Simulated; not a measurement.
The cost of calculations on MgAsH

MgAsH has 3 atoms, and is taken here with a charge of +1 and with spin multiplicity 2. A run at the CCSD(T)/def2-QZVPP level (182 basis functions) needed 2.0 min, on 1 thread of an Arm Neoverse V2. Every run below took under five minutes.

Neighbour distances: Mg–As 2.55 Å, Mg–H 1.70 Å. Single points, computed with an electronic-structure code. Settings: def2-QZVPP (182 functions). Each run used 1 thread of an Arm Neoverse V2.

Method   Energy (hartree)  Correlation energy (hartree)  Wall time  Notes
BLYP     −2436.31488       –                             58 s       unrestricted
PBE      −2435.78768       –                             52 s       unrestricted
B97M-V   −2435.78904       –                             3.0 min    unrestricted
r²SCAN   −2436.20938       –                             2.1 min    unrestricted
HF       −2434.14720       –                             32 s       unrestricted
B3LYP    −2436.31292       –                             98 s       unrestricted
PBE0     −2435.86562       –                             59 s       unrestricted
ωB97M-V  −2436.10353       –                             2.1 min    unrestricted
B2PLYP   −2435.71868       –                             53 s       19 frozen orbitals; unrestricted
CCSD(T)  −2434.27675       −0.15498                      2.0 min    19 frozen orbitals; restricted open-shell

No ratio to PBE is drawn for the higher levels, because of different settings or searches for a lower state. ⟨S²⟩ of the unrestricted determinant reaches 1.66, against 0.75 for a pure spin state.

The CCSD(T) run was launched with:
    dft run in.yaml --threads 1 --pin off --events-out ev --progress --plain --max-ram 2393MiB

Each time is the wall time of a single run on a shared host, where other jobs can slow it. The program was a development build of December 2026, and later builds may differ in speed. Unless noted, its times include a search for a lower state from other starts. The results hold for the settings shown, and need not be converged.
